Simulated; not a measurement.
BAs: results and run times by method

The system is a periodic cell of composition BAs. A run at the HSE06 level (128 atoms, 1×1×1 shifted k mesh) took 2.9 min, on one NVIDIA GB300 GPU and 8 threads of an Arm Neoverse V2.

Cell: 128 atoms, space group F-43m, edges of 13.486 Å, angles of 60°, 13.55 Å³ per atom. Single points with forces, populations and analysis of states, computed with an electronic-structure code. Settings: no spin polarisation. Each one ran with one NVIDIA GB300 GPU and 8 threads of an Arm Neoverse V2.

Method  Basis        k mesh         Gap (eV)  Largest force (eV/Å)  Wall time  Notes
PBEsol  PAW, 420 eV  1×1×1 shifted  1.46      0.040                 30 s       symmetry off; also stress
r²SCAN  PAW, 500 eV  1×1×1          1.59      0.000                 9.8 s
HSE06   PAW, 420 eV  1×1×1 shifted  2.28      0.042                 2.9 min    symmetry off

No ratio to PBEsol is drawn for r²SCAN or HSE06, since the runs differ in settings. From PBEsol to HSE06 the gap goes from 1.46 to 2.28 eV.

Each time is the wall time of a single run on a host shared with other jobs, which makes it rough. Other jobs may have used the GPU too. The program was a development build of December 2026, and later builds may differ in speed. Gaps are read on the k mesh, which can miss the band edges. Results belong to these settings; their convergence is not shown here.
